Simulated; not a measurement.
# Mg3N2 at 3 levels of theory: results, times and hardware

Mg3N2 has 5 atoms, and is taken here as neutral and with spin multiplicity 3, which need not be its ground state. A run at the PBE0-D4/def2-TZVPD level (179 basis functions) finished in 8.5 s, on 4 threads of an Arm Neoverse V1. Every run below took under a minute.

Neighbour distances: Mg–N 2.61 to 2.62 Å, N–N 1.17 Å. No bond of normal length joins Mg2N2 and Mg, which come within 2.76 Å. Single points, computed with an electronic-structure code. Settings: def2-TZVPD (179 functions); unrestricted; no search from other starts. Hardware for each run: 4 threads of an Arm Neoverse V1.

| Method | Energy (hartree) | Wall time | Notes |
| --- | --- | --- | --- |
| PBE-D4 | −709.22762 | 4.2 s | started from an earlier run |
| r²SCAN-D4 | −709.55014 | 11 s | started from an earlier run |
| PBE0-D4 | −709.26029 | 8.5 s |  |

No ratio to PBE-D4 is drawn for r²SCAN-D4 or PBE0-D4, because of different settings or a start from an earlier run.

The PBE0-D4 run was launched with `dft run in.yaml --threads 4 --pin off --events-out ev --progress --plain --max-ram 3916MiB`.

Each time is the wall time of a single run on a host shared with other jobs, which makes it rough. The times of the program are those of a development build of December 2026. The results hold for the settings shown, and need not be converged.
